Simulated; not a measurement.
# BeNSF at 2 levels of theory: results, times and hardware

BeNSF (SMILES N#[S][Be][F]) has 4 atoms, and is taken here as neutral and with spin multiplicity 1. A run at the r²SCAN-D4/def2-SVP level (55 basis functions) finished in 2.5 s, on 1 thread of an Intel Xeon at 2.5 GHz (Skylake/Cascade Lake).

Neighbour distances: N–S 1.49 Å, Be–S 2.02 Å, Be–F 1.38 Å. Single points, computed with an electronic-structure code. Each one ran with 1 thread of an Intel Xeon at 2.5 GHz (Skylake/Cascade Lake).
- r²SCAN-D4 (def2-SVP, 55 functions; no search from other starts): 2.5 s; energy −567.11600 hartree
- HF (STO-3G, 24 functions): 1.1 s; energy −559.34586 hartree

No ratio is drawn from the two times, since the runs differ in settings.

The r²SCAN-D4/def2-SVP run was launched with `dft run input.yaml --threads 1 --pin off --max-ram 2610MiB --events-out events.jsonl --progress --plain --runs-dir runs`.

Each time is the wall time of a single run on a host shared with other jobs, which makes it rough. The times of the program are those of a development build of December 2026. Unless noted, its times include a search for a lower state from other starts. Results belong to these settings; their convergence is not shown here.
